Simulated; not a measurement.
# How long does B2PLYP take for Au3?

Au3 has 3 atoms, and is taken here with a charge of −1 and with spin multiplicity 5, which need not be its ground state. A run at the B2PLYP/def2-TZVPD level (129 basis functions) needed 24 s, on 4 threads of an Arm Neoverse V2, building on an earlier run.

Neighbour distances: Au–Au 2.78 Å. Single points, run with an electronic-structure code. Settings: def2-TZVPD (129 functions); unrestricted; core potential; started from an earlier run. Each run used 4 threads of an Arm Neoverse V2.

| Method | Energy (hartree) | Wall time | Notes |
| --- | --- | --- | --- |
| PBE-D4 | −407.27415 | 20 s | no search from other starts |
| revPBE-D4 | −407.41256 | 13 s | no search from other starts |
| r²SCAN-D4 | −407.31706 | 17 s | no search from other starts |
| HF | −404.33425 | 6.5 s | no search from other starts |
| PBE0-D4 | −407.12716 | 48 s |  |
| ωB97M-V | −406.85947 | 2.1 min | no search from other starts |
| ωB97X-V | −407.00555 | 90 s | no search from other starts |
| B2PLYP | −406.54813 | 24 s | no frozen orbitals; no search from other starts |

No ratio to PBE-D4 is drawn for the higher levels, because of different settings or a start from an earlier run. The highest filled level lies above zero in at least one run, where the extra charge is then held only by the finite basis.

The B2PLYP run was launched with `dft run in.yaml --threads 4 --pin off --events-out ev --progress --plain --max-ram 3916MiB`.

Times are wall-clock times, each measured once on a host shared with other jobs, which makes it rough. The program was a development build of December 2026, and later builds may differ in speed. Unless noted, its times include a search for a lower state from other starts. The results hold for the settings shown, and need not be converged.
